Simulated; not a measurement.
# Na3Sn: results and run times by method

Na3Sn has 4 atoms, and is taken here with a charge of −1 and with spin multiplicity 5, which need not be its ground state. A run at the RPA@PBE/def2-TZVPD level (161 basis functions) finished in 6.0 s, on 4 threads of an Arm Neoverse V2, building on an earlier run. Every run below took under a minute.

Neighbour distances: Na–Sn 3.30 to 3.35 Å, Na–Na 3.33 to 3.97 Å. Single points, computed with an electronic-structure code. Settings: unrestricted; no search from other starts. Hardware for each run: 4 threads of an Arm Neoverse V2.

| Method | Basis | Energy (hartree) | Correlation energy (hartree) | Wall time | Notes |
| --- | --- | --- | --- | --- | --- |
| BLYP-D4 | def2-TZVPD (161 functions) | −701.16062 | – | 3.4 s | core potential; started from an earlier run |
| PBE-D4 | def2-TZVPD (161 functions) | −700.87030 | – | 2.8 s | core potential; started from an earlier run |
| r²SCAN-D4 | def2-TZVPD (161 functions) | −701.20174 | – | 8.0 s | core potential; started from an earlier run |
| HF | STO-3G (54 functions) | −6442.08114 | – | 0.35 s |  |
| B3LYP-D4 | def2-TZVPD (161 functions) | −701.32599 | – | 8.5 s | core potential; started from an earlier run |
| PBE0-D4 | def2-TZVPD (161 functions) | −700.91862 | – | 4.6 s | core potential; started from an earlier run |
| ωB97M-V | def2-TZVPD (161 functions) | −701.09506 | – | 39 s | core potential; started from an earlier run |
| MP2 | def2-TZVPD (161 functions) | −699.76510 | −0.80240 | 3.3 s | 7 frozen orbitals; core potential; started from an earlier run |
| RPA@PBE | def2-TZVPD (161 functions) | −700.14271 | −1.21906 | 6.0 s | 7 frozen orbitals; core potential; started from an earlier run |

No ratio to PBE-D4/def2-TZVPD is drawn for the higher levels, because of a start from an earlier run. The highest filled level lies above zero in at least one run, where the extra charge is then held only by the finite basis. ⟨S²⟩ of the unrestricted determinant reaches 6.59, against 6.00 for a pure spin state.

The RPA@PBE/def2-TZVPD run was launched with `dft run in.yaml --threads 4 --pin off --events-out ev --progress --plain --max-ram 3916MiB`.

Times are wall-clock times, each measured once on a host shared with other jobs, which makes it rough. The program was a development build of December 2026, and later builds may differ in speed. The results hold for the settings shown, and need not be converged.
